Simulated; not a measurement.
C3H9FSn: results and run times by method

C3H9FSn (SMILES CC(F)[CH2][SnH3]) has 14 atoms, and is taken here as neutral and with spin multiplicity 1. A run at the r²SCAN-D4/def2-SVP level (127 basis functions) took 4.8 s, on 2 threads of an Intel Xeon at 2.5 GHz (Skylake/Cascade Lake).

Neighbour distances include: Sn–C 2.17 Å, C–F 1.39 Å, C–C 1.51 to 1.52 Å, Sn–H 1.65 to 1.66 Å. Single points, computed with an electronic-structure code. Each one ran with 2 threads of an Intel Xeon at 2.5 GHz (Skylake/Cascade Lake).

Method     Basis                     Energy (hartree)  Wall time  Notes
r²SCAN-D4  def2-SVP (127 functions)  −433.63321        4.8 s      no search from other starts; core potential
HF         STO-3G (56 functions)     −6178.81338       1.9 s

No ratio is drawn from the two times, since the runs differ in settings.

The r²SCAN-D4/def2-SVP run was launched with:
    dft run input.yaml --threads 2 --pin off --max-ram 4350MiB --events-out events.jsonl --progress --plain --runs-dir runs

Times are wall-clock times, each measured once on a host shared with other jobs, which makes it rough. The times of the program are those of a development build of December 2026. Unless noted, its times include a search for a lower state from other starts. Results belong to these settings; their convergence is not shown here.
